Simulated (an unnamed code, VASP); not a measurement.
# Li2ZnGeTe4: results and run times by method

The system is a crystal of composition Li2ZnGeTe4. A relaxation of cell and atoms at the r²SCAN+rVV10 level (8 atoms, 6×6×6 k mesh) finished in 2.0 min in the unnamed code, on 4 threads of an Arm Neoverse V1.

Starting cell: 8 atoms, space group I-42m, edges of 7.648 Å, angles of 133.8°, 133.8° and 67.5°, 28.68 Å³ per atom. Relaxation of cell and atoms, computed with the unnamed code. Settings: plane waves to 500 eV with PAW; a 6×6×6 k mesh; no spin polarisation. r²SCAN+rVV10 took 2.0 min on 4 threads of an Arm Neoverse V1. Result: relaxed volume 28.93 Å³/atom, gap 0.75 eV.

Starting cell: 8 atoms, space group P1, edges of 7.639, 7.584 and 7.515 Å, angles of 132.9°, 134.2° and 67.9°, 28.10 Å³ per atom. Relaxation of cell and atoms, computed with VASP 6.6.1. Settings: plane waves to 750 eV with PAW (Ge_d, Li_sv, Te, Zn); a 4×4×4 k mesh; no spin polarisation. PBEsol result: relaxed volume 28.73 Å³/atom, gap 0.40 eV.

The r²SCAN+rVV10 run was launched with `dft run input.yaml --threads 4 --pin off --max-ram 4608MiB --backend cpu --events-out ev --progress --plain --runs-dir out`.

Each time is the wall time of a single run on a shared host, where other jobs can slow it. The times of the unnamed code are those of a development build of December 2026. Gaps are read on the k mesh, which can miss the band edges. Results belong to these settings; their convergence is not shown here.
